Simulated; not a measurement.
# Timings for WPH6F3: HF and PBE0

WPH6F3 has 11 atoms, and is taken here as neutral and with spin multiplicity 1. A geometry optimisation at the PBE0/def2-SVP level (122 basis functions) finished in 23 s, on 4 threads of an Arm Neoverse V1. Every run below took under a minute.

Neighbour distances at the start include: W–P 2.41 Å, W–F 1.85 to 1.88 Å, W–H 1.67 to 1.68 Å, P–H 1.42 Å. No bond of normal length joins WPH5F2 and HF, which come within 2.45 Å. Geometry optimisation, computed with an electronic-structure code. Settings: def2-SVP (122 functions); core potential. PBE0 took 23 s on 4 threads of an Arm Neoverse V1. Result: energy −710.84202 hartree, dipole 4.28 D.

Neighbour distances at the start include: W–P 2.45 Å, W–F 1.82 to 1.94 Å, W–H 1.65 to 1.68 Å, P–H 1.40 to 1.41 Å. No bond of normal length joins WPH5F2 and HF, which come within 2.58 Å. Geometry optimisation, run with an electronic-structure code. Settings: def2-SVP (122 functions); core potential. HF took 22 s on 2 threads of an AMD EPYC 7R43 (Zen 3). Result: energy −708.55346 hartree, dipole 2.26 D.

The PBE0 run was launched with `dft run input.yaml --threads 4 --pin off --max-ram 5120MiB --backend cpu --events-out ev --progress --plain --runs-dir out`.

Times are wall-clock times, each measured once on a host shared with other jobs, which makes it rough. The times of the program are those of a development build of December 2026. Unless noted, its times include a search for a lower state from other starts. Results belong to these settings; their convergence is not shown here.
